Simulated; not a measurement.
# The cost of calculations on C5H9BO2

C5H9BO2 (SMILES BC1CCC(C=O)O1) has 17 atoms, and is taken here as neutral and with spin multiplicity 1. A run at the r²SCAN-D4/def2-SVP level (157 basis functions) finished in 2.5 s, on 2 threads of an Intel Xeon 6975P-C (Granite Rapids). Every run below took under ten seconds.

Neighbour distances include: C–O 1.20 to 1.43 Å, C–C 1.52 to 1.55 Å, B–C 1.57 Å, C–H 1.09 to 1.11 Å. Single points, run with an electronic-structure code. Each one ran with 2 threads of an Intel Xeon 6975P-C (Granite Rapids).
- r²SCAN-D4 (def2-SVP, 157 functions; no search from other starts): 2.5 s; energy −370.69984 hartree, HOMO–LUMO gap 3.48 eV
- HF (STO-3G, 49 functions): 0.30 s; energy −364.30734 hartree

No ratio is drawn from the two times, since the runs differ in settings.

The r²SCAN-D4/def2-SVP run was launched with `dft run input.yaml --threads 2 --pin off --max-ram 5220MiB --events-out events.jsonl --progress --plain --runs-dir runs`.

Times are wall-clock times, each measured once on a host shared with other jobs, which makes it rough. The program was a development build of December 2026, and later builds may differ in speed. Unless noted, its times include a search for a lower state from other starts. Results belong to these settings; their convergence is not shown here.
